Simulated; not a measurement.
# What LDA and CCSD(T) cost for InSi2NH6ClF

InSi2NH6ClF (SMILES [F][In]([Cl])[N]([SiH3])[SiH3]) has 12 atoms, and is taken here as neutral and with spin multiplicity 1. A run at the CCSD(T)/def2-TZVPP level (322 basis functions) took 6.0 s, on one NVIDIA H100 GPU and 2 threads of an AMD EPYC 7R13 (Zen 3). Every run below took under ten seconds.

Neighbour distances include: In–Cl 2.29 Å, In–F 1.94 Å, In–N 2.01 Å, Si–N 1.74 Å. Single points, run with an electronic-structure code. Settings: core potential. Hardware for each run: one NVIDIA H100 GPU and 2 threads of an AMD EPYC 7R13 (Zen 3).

| Method | Basis | Energy (hartree) | Correlation energy (hartree) | HOMO–LUMO gap (eV) | Dipole (D) | Wall time | Notes |
| --- | --- | --- | --- | --- | --- | --- | --- |
| LDA | def2-TZVPP (322 functions) | −1382.50179 | – | 3.15 | – | 3.4 s |  |
| revPBE-D4 | def2-TZVPP (322 functions) | −1387.56547 | – | 3.44 | – | 3.5 s |  |
| B97M-V | def2-TZVPP (322 functions) | −1387.44489 | – | 3.85 | – | 6.0 s |  |
| r²SCAN-D4 | def2-TZVPP (322 functions) | −1387.67365 | – | 3.86 | 1.97 | 5.5 s | also forces |
| BHLYP-D4 | def2-TZVPP (322 functions) | −1387.62815 | – | 7.65 | – | 2.8 s |  |
| HSE06-D4 | def2-TZVPP (322 functions) | −1387.17232 | – | 4.77 | – | 2.7 s |  |
| PBE0-D4 | def2-TZVPP (322 functions) | −1387.20223 | – | 5.54 | – | 5.0 s |  |
| PBE-QIDH | def2-TZVPP (322 functions) | −1386.72344 | – | – | – | 3.4 s | 21 frozen orbitals |
| MP2 | def2-QZVPP (586 functions) | −1385.69062 | −1.44675 | – | – | 4.6 s | 21 frozen orbitals |
| RPA@PBE | def2-TZVPP (322 functions) | −1386.00153 | −1.90078 | – | – | 4.9 s | 21 frozen orbitals |
| CCSD(T) | def2-TZVPP (322 functions) | −1385.47376 | −1.27101 | – | – | 6.0 s | 21 frozen orbitals |

No ratio to LDA/def2-TZVPP is drawn for the higher levels, because of different settings or a GPU on a shared host.

The CCSD(T)/def2-TZVPP run was launched with `dft run in.yaml --threads 2 --pin off --events-out ev --progress --plain --max-ram 22528MiB --backend cuda --devices 0, --max-vram 18GiB`.

Times are wall-clock times, each measured once on a host shared with other jobs, which makes it rough. Other jobs may have used the GPU too. The times of the program are those of a development build of December 2026. Unless noted, its times include a search for a lower state from other starts. Results belong to these settings; their convergence is not shown here.
